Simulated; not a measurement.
# C5H5N3 at 3 levels of theory: results, times and hardware

C5H5N3 (SMILES Cc1c[nH]c(C#N)n1) has 13 atoms, and is taken here as neutral and with spin multiplicity 1. A run at the CCSD(T)/def2-SVP level (137 basis functions) needed 50 s, on 2 threads of an Arm Neoverse V2.

Neighbour distances: C–N 1.17 to 1.37 Å, C–C 1.39 to 1.49 Å, N–H 1.01 Å, C–H 1.09 to 1.10 Å. Single points, computed with an electronic-structure code. Each one ran with 2 threads of an Arm Neoverse V2.

| Method | Basis | Energy (hartree) | Correlation energy (hartree) | Wall time | Notes |
| --- | --- | --- | --- | --- | --- |
| MP2 | def2-TZVPP (318 functions) | −357.09466 | −1.38292 | 16 s | 8 frozen orbitals |
| CCSD(T) | def2-SVP (137 functions) | −356.52846 | −1.21681 | 50 s | 8 frozen orbitals |

No ratio is drawn from the two times, since the runs differ in settings.

Another geometry was used too. Neighbour distances: C–N 1.15 to 1.37 Å, C–C 1.38 to 1.49 Å, N–H 1.01 Å, C–H 1.07 to 1.09 Å. Single point, run with an electronic-structure code. Settings: def2-SVP (137 functions); no search from other starts. r²SCAN-D4 took 2.9 s on 2 threads of an Arm Neoverse V2. Result: energy −357.31477 hartree, HOMO–LUMO gap 4.40 eV.

The CCSD(T)/def2-SVP run was launched with `dft run input.yaml --threads 2 --pin off --max-ram 5220MiB --events-out events.jsonl --progress --plain --runs-dir runs`.

Times are wall-clock times, each measured once on a shared host, where other jobs can slow it. The program was a development build of December 2026, and later builds may differ in speed. Unless noted, its times include a search for a lower state from other starts. Results belong to these settings; their convergence is not shown here.
